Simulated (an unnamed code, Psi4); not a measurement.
C6H12S: results and run times by method

C6H12S has 19 atoms, and is taken here with a charge of +1 and with spin multiplicity 2. A run at the CCSD(T)/def2-TZVPP level (396 basis functions) took 2.6 min in the unnamed code, on one NVIDIA H100 GPU and 2 threads of an AMD EPYC 7R13 (Zen 3). Every run below took under ten minutes.

Neighbour distances: C–S 1.83 Å, C–C 1.52 to 1.54 Å, S–H 1.34 Å, C–H 1.09 to 1.10 Å. Single points, computed with the unnamed code. Settings: unrestricted. Each run used one NVIDIA H100 GPU and 2 threads of an AMD EPYC 7R13 (Zen 3).

Method     Basis                       Energy (hartree)  Correlation energy (hartree)  Wall time  Notes
PBE-D4     def2-TZVPP (396 functions)  −633.34968        –                             13 s
r²SCAN-D4  def2-TZVPP (396 functions)  −633.66553        –                             17 s
B3LYP-D4   def2-TZVPP (396 functions)  −633.88182        –                             15 s
PBE0-D4    def2-TZVPP (396 functions)  −633.41982        –                             10 s
ωB97M-V    def2-TZVPP (396 functions)  −633.67700        –                             11 s
B2PLYP     def2-TZVPP (396 functions)  −633.47312        –                             8.5 s      11 frozen orbitals
MP2        def2-QZVPP (772 functions)  −632.80269        −1.25010                      16 s       11 frozen orbitals
CCSD(T)    def2-TZVPP (396 functions)  −632.83539        −1.30461                      2.6 min    11 frozen orbitals

No ratio to PBE-D4/def2-TZVPP is drawn for the higher levels, because of different settings or searches for a lower state.

Another geometry was used too. Neighbour distances: C–S 1.82 Å, C–C 1.52 Å, S–H 1.34 Å, C–H 1.09 to 1.10 Å. Single points, run with the unnamed code. Settings: def2-TZVP (295 functions); unrestricted. Each one ran with 4 threads of an AMD EPYC 7R13 (Zen 3).

Method   Energy (hartree)  Correlation energy (hartree)  Wall time  Notes
HF       −631.54055        –                             12 s
RPA@PBE  −633.38365        −1.94611                      30 s       11 frozen orbitals

No cost ratio is given, because of searches for a lower state.

The geometry is the same as just above. Single points, computed with Psi4 1.11. Settings: def2-SVP (162 functions); unrestricted.

Method  Energy (hartree)  Correlation energy (hartree)  Notes
SVWN5   −629.87162        –                             density fitting
r²SCAN  −633.27743        –                             density fitting; also forces
HF      −631.15125        –                             density fitting; also forces
ωB97X   −633.38942        –                             density fitting
B2PLYP  −633.02332        –                             11 frozen orbitals; density fitting; density fitting for correlation
MP2     −632.10834        −0.95709                      11 frozen orbitals; fitted SCF

The CCSD(T)/def2-TZVPP run was launched with:
    dft run in.yaml --threads 2 --pin off --events-out ev --progress --plain --max-ram 32768MiB --backend cuda --devices 0, --max-vram 18GiB

Each time is the wall time of a single run on a shared host, where other jobs can slow it. Other jobs may have used the GPU too. The times of the unnamed code are those of a development build of December 2026. Unless noted, its times include a search for a lower state from other starts. Results belong to these settings; their convergence is not shown here.
